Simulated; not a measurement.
# Timings for BN2H6OF: PBE and B3LYP

BN2H6OF has 11 atoms, and is taken here as neutral and with spin multiplicity 1. A geometry optimisation at the B3LYP-D4/def2-SVP level (100 basis functions) needed 35 s, on 2 threads of an Arm Neoverse V1.

Neighbour distances at the start: B–F 1.34 Å, B–N 1.42 to 1.49 Å, O–H 0.97 to 0.99 Å, N–H 1.01 Å. No bond of normal length joins BN2H4F and H2O, which come within 2.26 Å. Geometry optimisation, computed with an electronic-structure code. Settings: def2-SVP (100 functions). B3LYP-D4 took 35 s on 2 threads of an Arm Neoverse V1. Result: energy −312.96010 hartree, dipole 4.11 D.

Neighbour distances at the start: B–F 1.35 Å, B–N 1.43 to 1.49 Å, O–H 0.98 to 0.99 Å, N–H 1.02 Å. No bond of normal length joins BN2H4F and H2O, which come within 2.22 Å. Geometry optimisation, run with an electronic-structure code. Settings: def2-SVP (100 functions). PBE-D4 took 18 s on 2 threads of an Arm Neoverse V1. Result: energy −312.59557 hartree, dipole 4.18 D.

The B3LYP-D4 run was launched with `dft run input.yaml --threads 2 --pin off --max-ram 3072MiB --backend cpu --events-out ev --progress --plain --runs-dir out`.

Times are wall-clock times, each measured once on a host shared with other jobs, which makes it rough. The program was a development build of December 2026, and later builds may differ in speed. Unless noted, its times include a search for a lower state from other starts. Results belong to these settings; their convergence is not shown here.
